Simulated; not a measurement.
# What PBE and HSE06 cost for RbSbO2

The system is a crystal of composition RbSbO2. A run at the HSE06 level (8 atoms, 4×4×4 k mesh) took 2.8 min, on 4 threads of an Arm Neoverse V2. Every run below took under five minutes.

Cell: 8 atoms, space group C2/c, edges of 6.031, 6.031 and 5.593 Å, angles of 111.4°, 111.4° and 96.9°, 21.10 Å³ per atom. Single points with forces, stress and bands on a path, run with an electronic-structure code. Settings: no spin polarisation. Each one ran with 4 threads of an Arm Neoverse V2.

| Method | Basis | k mesh | Gap (eV) | Pressure (GPa) | Largest force (eV/Å) | Wall time | Notes |
| --- | --- | --- | --- | --- | --- | --- | --- |
| PBE | PAW, 420 eV | 6×6×6 | 2.26 | 3.1 | 0.569 | 11 s |  |
| r²SCAN | PAW, 500 eV | 6×6×6 | 2.56 | 0.0 | 0.004 | 17 s |  |
| HSE06 | PAW, 420 eV | 4×4×4 | 3.23 | −0.2 | 0.379 | 2.8 min |  |
| PBE0 | PAW, 420 eV | 4×4×4 | 3.95 | −0.3 | 0.377 | 2.9 min | also fields on a grid |

No ratio to PBE is drawn for r²SCAN, HSE06 or PBE0, since the runs differ in settings.

Starting cell: 8 atoms, space group C2/c, edges of 6.197, 6.197 and 5.699 Å, angles of 111.4°, 111.4° and 98.1°, 22.52 Å³ per atom. Relaxation of cell and atoms, run with an electronic-structure code. Settings: plane waves to 500 eV with PAW; a 4×4×6 k mesh; no spin polarisation. r²SCAN took 48 s on 4 threads of an Arm Neoverse V2. Result: relaxed volume 21.10 Å³/atom, gap 2.57 eV.

The HSE06 run was launched with `dft run input.yaml --threads 4 --pin off --max-ram 5529MiB --backend cpu --events-out ev --progress --plain --runs-dir out`.

Each time is the wall time of a single run on a shared host, where other jobs can slow it. The times of the program are those of a development build of December 2026. Gaps are read on the k mesh, which can miss the band edges. The results hold for the settings shown, and need not be converged.
